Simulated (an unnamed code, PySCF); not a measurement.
# The cost of calculations on C5H10F

C5H10F (SMILES C[C+](C)CCF) has 16 atoms, and is taken here with a charge of +1 and with spin multiplicity 1. An NMR calculation at the PBE0/pcSseg-1 level (152 basis functions) needed 16 s in PySCF, on 1 thread of an Arm Neoverse V2.

Neighbour distances: C–F 1.36 Å, C–C 1.44 to 1.56 Å, C–H 1.09 to 1.10 Å. NMR calculations, run with PySCF 2.14.0 (with in-house routines). Settings: density fitting. Each one ran with 1 thread of an Arm Neoverse V2.

| Method | Basis | Mean C shielding (ppm) | Mean H shielding (ppm) | HOMO–LUMO gap (eV) | Wall time | Notes |
| --- | --- | --- | --- | --- | --- | --- |
| OPBE | 6-31G (74 functions) | 91.0 | 28.19 | 3.41 | 13 s | continuum solvent, benzene |
| PBE0 | pcSseg-1 (152 functions) | 66.3 | 27.19 | 5.98 | 16 s |  |

No cost ratio is given, since the runs differ in settings.

Another geometry was used too. Neighbour distances: C–F 1.37 Å, C–C 1.44 to 1.53 Å, C–H 1.09 to 1.10 Å. Single point, computed with the unnamed code. Settings: def2-SVP (134 functions); no search from other starts. r²SCAN-D4 result: energy −295.70045 hartree.

The r²SCAN-D4/def2-SVP run was launched with `dft run input.yaml --threads 2 --pin off --max-ram 4350MiB --events-out events.jsonl --progress --plain --runs-dir runs`.

Each time is the wall time of a single run on a host shared with other jobs, which makes it rough. The unnamed code was a development build of December 2026. The results hold for the settings shown, and need not be converged.
